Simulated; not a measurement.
# C5H7Cl3SiTi at 3 levels of theory: results, times and hardware

C5H7Cl3SiTi has 17 atoms, and is taken here as neutral and with spin multiplicity 3, which need not be its ground state. A run at the PBE0-D4/def2-TZVP level (390 basis functions) finished in 2.1 min, on 4 threads of an Arm Neoverse V2. Every run below took under five minutes.

Neighbour distances include: Ti–Cl 2.22 Å, Ti–C 2.35 to 2.38 Å, Si–C 1.89 Å, C–C 1.42 to 1.44 Å. Single points, computed with an electronic-structure code. Settings: def2-TZVP (390 functions); unrestricted; no search from other starts. Each run used 4 threads of an Arm Neoverse V2.

| Method | Energy (hartree) | Wall time | Notes |
| --- | --- | --- | --- |
| PBE-D4 | −2713.39134 | 98 s | started from an earlier run |
| r²SCAN-D4 | −2714.31200 | 2.2 min | started from an earlier run |
| PBE0-D4 | −2713.55674 | 2.1 min |  |

No ratio to PBE-D4 is drawn for r²SCAN-D4 or PBE0-D4, because of different settings or a start from an earlier run.

The PBE0-D4 run was launched with `dft run in.yaml --threads 4 --pin off --events-out ev --progress --plain --max-ram 6963MiB`.

Each time is the wall time of a single run on a shared host, where other jobs can slow it. The program was a development build of December 2026, and later builds may differ in speed. Results belong to these settings; their convergence is not shown here.
